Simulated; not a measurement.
# The cost of calculations on Sr2MgS3

The system is a crystal of composition Sr2MgS3. A run at the r²SCAN level (6 atoms, 8×8×8 k mesh) took 18 s, on 2 threads of an Arm Neoverse V1.

Cell: 6 atoms, space group I4/mmm, edges of 9.065 Å, angles of 153.5°, 153.5° and 37.8°, 24.65 Å³ per atom. Single points with forces, stress and bands on a path, run with an electronic-structure code. Settings: an 8×8×8 k mesh; no spin polarisation. Each one ran with 2 threads of an Arm Neoverse V1.
- PBE (plane waves to 420 eV with PAW): 9.4 s; gap 2.53 eV, pressure 0.5 GPa, largest force 0.027 eV/Å
- r²SCAN (plane waves to 500 eV with PAW): 18 s; gap 2.95 eV, pressure 0.0 GPa, largest force 0.001 eV/Å

No cost ratio is given, since the runs differ in settings.

The r²SCAN run was launched with `dft run input.yaml --threads 2 --pin off --max-ram 3686MiB --backend cpu --events-out ev --progress --plain --runs-dir out`.

Times are wall-clock times, each measured once on a shared host, where other jobs can slow it. The program was a development build of December 2026, and later builds may differ in speed. Gaps are read on the k mesh, which can miss the band edges. Results belong to these settings; their convergence is not shown here.
